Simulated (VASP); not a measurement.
# How long does r²SCAN take for ErB?

The system is a periodic cell of composition ErB. A run at the r²SCAN level (4 atoms, 2×2×1 shifted k mesh) needed 33 min in VASP, with 1 MPI rank on an Intel Xeon.

Cell: 4 atoms, space group P1, edges of 3.983, 4.135 and 6.733 Å, angles of 92.2°, 87.5° and 118.2°, 24.40 Å³ per atom. Single points with forces, stress and populations, run with VASP 6.6.1. Settings: a 2×2×1 shifted k mesh; spin-polarised.
- PBE (plane waves to 600 eV with PAW (B, Er)): 3.8 min with 1 MPI rank on an Intel Xeon Platinum 8481C (Sapphire Rapids); pressure 0.2 GPa, largest force 1.734 eV/Å, net moment 0.37 μB
- r²SCAN (plane waves to 800 eV with PAW (B, Er)): 33 min with 1 MPI rank on an Intel Xeon; gap 0.26 eV, pressure −0.7 GPa, largest force 1.950 eV/Å, net moment 5.98 μB

No cost ratio is given, since the runs differ in hardware and settings. The forces show that the atoms are well away from equilibrium. The time of r²SCAN includes a first step with PBE, which took 9.5 min.

Each step of the r²SCAN run was launched with `mpirun -np 1 vasp_std > vasp.out`.

Each time is the wall time of a single run on a host shared with other jobs, which makes it rough. Gaps are read on the k mesh, which can miss the band edges. The 2×2×1 mesh is coarse, and a denser one would cost more. Some runs may not have reached the lowest state. The results hold for the settings shown, and need not be converged.
